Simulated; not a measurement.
# How long does CCSD(T) take for BH2SO?

BH2SO (SMILES [BH]SO) has 5 atoms, and is taken here as neutral and with spin multiplicity 2. A run at the CCSD(T)/def2-TZVPP level (132 basis functions) took 88 s, on 2 threads of an Intel Xeon at 2.5 GHz. Every run below took under five minutes.

Neighbour distances: S–O 1.72 Å, B–S 1.66 Å, O–H 0.97 Å, B–H 1.18 Å. Single points, computed with an electronic-structure code. Settings: def2-TZVPP (132 functions); unrestricted. Each run used 2 threads of an Intel Xeon at 2.5 GHz.
- PBE-D4: 11 s; energy −499.16368 hartree
- r²SCAN-D4: 18 s; energy −499.37006 hartree
- B3LYP-D4: 14 s; energy −499.47419 hartree
- PBE0-D4: 11 s; energy −499.19267 hartree
- ωB97M-V: 40 s; energy −499.38402 hartree
- CCSD(T) (7 frozen orbitals): 88 s; energy −498.76923 hartree, correlation energy −0.55079 hartree

No ratio to PBE-D4 is drawn for the higher levels, because of different settings or searches for a lower state. A busy host probably lengthened the runs of PBE-D4, B3LYP-D4 and ωB97M-V.

The CCSD(T) run was launched with `dft run in.yaml --threads 2 --pin off --events-out ev --progress --plain --max-ram 4352MiB`.

Times are wall-clock times, each measured once on a host shared with other jobs, which makes it rough. The times of the program are those of a development build of December 2026. Unless noted, its times include a search for a lower state from other starts. The results hold for the settings shown, and need not be converged.
